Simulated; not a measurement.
How long does HSE06 take for Cu32I33?

The system is a supercell of composition Cu32I33 with a charge of +1 per cell. A run at the HSE06 level (65 atoms, 1×1×1 shifted k mesh) took 73 s, on one NVIDIA GB200 GPU and 8 threads of an Arm Neoverse V2.

Cell: 65 atoms, edges of 11.882 Å, angles of 90°, 25.81 Å³ per atom. Single point with forces, populations and analysis of states, run with an electronic-structure code. Settings: plane waves to 420 eV with PAW; a 1×1×1 shifted k mesh; no spin polarisation; symmetry off. HSE06 took 73 s on one NVIDIA GB200 GPU and 8 threads of an Arm Neoverse V2. Result: largest force 0.294 eV/Å.

At one k point in this cell, the results of HSE06 may be off.

Cell: 65 atoms, edges of 11.882 Å, angles of 90°, 25.81 Å³ per atom. Its atoms' positions may differ from those above. Single point with forces, populations and analysis of states, computed with an electronic-structure code. Settings: plane waves to 500 eV with PAW; a 1×1×1 shifted k mesh; spin-polarised; symmetry off. r²SCAN took 16 s on one NVIDIA H100 GPU and 11 threads of an AMD EPYC 7R13 (Zen 3). Result: gap 0.16 eV, largest force 0.094 eV/Å, net moment 2.00 μB.

The HSE06 run was launched with:
    dft run in.yaml --threads 8 --pin off --max-ram 118750MiB --runs-dir r --events-out ev --progress --plain --backend cuda --devices 0, --max-vram 170GiB

Each time is the wall time of a single run on a shared host, where other jobs can slow it. Other jobs may have used the GPU too. The times of the program are those of a development build of December 2026. With spin, its times can include a search for a lower state. Gaps lie between the cell's highest filled and lowest empty level on the k mesh. Results belong to these settings; their convergence is not shown here.
